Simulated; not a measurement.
# What PBE and PBE0 cost for CH5BF2O

CH5BF2O has 10 atoms, and is taken here as neutral and with spin multiplicity 1. A geometry optimisation at the PBE0-D4/6-31G* level (85 basis functions) finished in 51 s, on 2 threads of an Arm Neoverse V1.

Neighbour distances at the start include: B–F 1.34 Å, B–O 1.39 Å, B–C 1.56 Å, F–H 0.93 Å. No bond of normal length joins CH4BFO and HF, which come within 2.20 Å. Geometry optimisation, computed with an electronic-structure code. Settings: 6-31G* (85 functions). PBE0-D4 took 51 s on 2 threads of an Arm Neoverse V1. Result: energy −340.63418 hartree, dipole 2.76 D.

Neighbour distances at the start include: B–F 1.34 Å, B–O 1.40 Å, B–C 1.58 Å, F–H 0.93 Å. No bond of normal length joins CH4BFO and HF, which come within 2.21 Å. Geometry optimisation, run with an electronic-structure code. Settings: def2-SVP (95 functions). PBE took 37 s on 2 threads of an Intel Xeon Platinum 8488C (Sapphire Rapids). Result: energy −340.37083 hartree, dipole 3.45 D.

The PBE0-D4/6-31G* run was launched with `dft run input.yaml --threads 2 --pin off --max-ram 3072MiB --backend cpu --events-out ev --progress --plain --runs-dir out`.

Times are wall-clock times, each measured once on a host shared with other jobs, which makes it rough. The program was a development build of December 2026, and later builds may differ in speed. Unless noted, its times include a search for a lower state from other starts. Results belong to these settings; their convergence is not shown here.
